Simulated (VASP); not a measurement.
# NaCd: results and run times by method

The system is a crystal of composition NaCd. A run at the r²SCAN level (2 atoms, 9×9×9 k mesh) finished in 39 s in VASP, with 1 MPI rank on an Intel Xeon Platinum 8488C (Sapphire Rapids). Every run below took under a minute.

Starting cell: 2 atoms, space group Pm-3m, edges of 3.823 Å, angles of 90°, 27.93 Å³ per atom. Relaxation of cell and atoms, computed with VASP 6.6.1. Settings: plane waves to 500 eV with PAW (Cd, Na_pv); an 11×11×11 k mesh; no spin polarisation. PBE took 28 s with 1 MPI rank on an Intel Xeon 6975P-C (Granite Rapids). Result: relaxed volume 27.16 Å³/atom, no gap.

Another cell: 2 atoms, space group Pm-3m, edges of 3.588 Å, angles of 90°, 23.11 Å³ per atom. Single point, computed with VASP 6.6.1. Settings: plane waves to 550 eV with PAW (Cd, Na_pv); a 9×9×9 k mesh; no spin polarisation. r²SCAN took 39 s with 1 MPI rank on an Intel Xeon Platinum 8488C (Sapphire Rapids). Result: no gap, pressure 2.8 GPa.

The time of r²SCAN includes a first step with PBE, which took 8.6 s.

Each step of the r²SCAN run was launched with `mpirun -np 1 vasp_std > vasp.out`.

Times are wall-clock times, each measured once on a host shared with other jobs, which makes it rough. Results belong to these settings; their convergence is not shown here.
